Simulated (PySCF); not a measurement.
# C5H7PmS2: results and run times by method

C5H7PmS2 has 15 atoms, and is taken here as neutral and with spin multiplicity 1. A run at the B3LYP level (174 basis functions) took 14 s in PySCF, on 4 threads of an Arm Neoverse V2, building on an earlier run. Every run below took under a minute.

Neighbour distances include: Pm–S 2.67 to 2.68 Å, Pm–C 2.70 to 2.73 Å, C–C 1.41 to 1.42 Å, S–H 1.36 Å. Single points with forces, run with PySCF 2.14.0. Settings: Pm lcecp-1-SVP with ECP50, C def2-SVP, H def2-SVP, S def2-SVP (174 functions); density fitting; 4 f electrons in the core, outside the multiplicity; started from an earlier run. Hardware for each run: 4 threads of an Arm Neoverse V2.
- B3LYP: 14 s; energy −1025.02988 hartree, HOMO–LUMO gap 4.30 eV, dipole 1.28 D
- CAM-B3LYP: 19 s; energy −1024.84452 hartree, HOMO–LUMO gap 6.86 eV, dipole 1.32 D

No ratio is drawn from the two times, because of a start from an earlier run.

The B3LYP run was launched with `OMP_NUM_THREADS=4 python run.py`.

Each time is the wall time of a single run on a shared host, where other jobs can slow it. The results hold for the settings shown, and need not be converged.
